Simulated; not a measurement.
# SiHBrClF3 at 2 levels of theory: results, times and hardware

SiHBrClF3 has 7 atoms, and is taken here as neutral and with spin multiplicity 1. A geometry optimisation at the B3LYP-D4/def2-SVP level (115 basis functions) took 20 s, on 2 threads of an Arm Neoverse V2. Every run below took under a minute.

Neighbour distances at the start: Si–Cl 2.09 Å, Si–F 1.59 to 1.60 Å, Br–H 1.48 Å. No bond of normal length joins SiClF3 and HBr, which come within 2.63 Å. Geometry optimisation, computed with an electronic-structure code. Settings: def2-SVP (115 functions). B3LYP-D4 took 20 s on 2 threads of an Arm Neoverse V2. Result: energy −3623.49623 hartree, dipole 1.34 D.

Neighbour distances at the start: Si–Cl 2.00 Å, Si–F 1.57 to 1.59 Å, Br–H 1.49 Å. No bond of normal length joins SiClF3 and HBr, which come within 2.13 Å. Geometry optimisation, run with an electronic-structure code. Settings: def2-SVP (115 functions). HF took 55 s on 2 threads of an Arm Neoverse V1. Result: energy −3619.20055 hartree, dipole 1.51 D.

The B3LYP-D4 run was launched with `dft run input.yaml --threads 2 --pin off --max-ram 3072MiB --backend cpu --events-out ev --progress --plain --runs-dir out`.

Times are wall-clock times, each measured once on a shared host, where other jobs can slow it. The program was a development build of December 2026, and later builds may differ in speed. Unless noted, its times include a search for a lower state from other starts. Results belong to these settings; their convergence is not shown here.
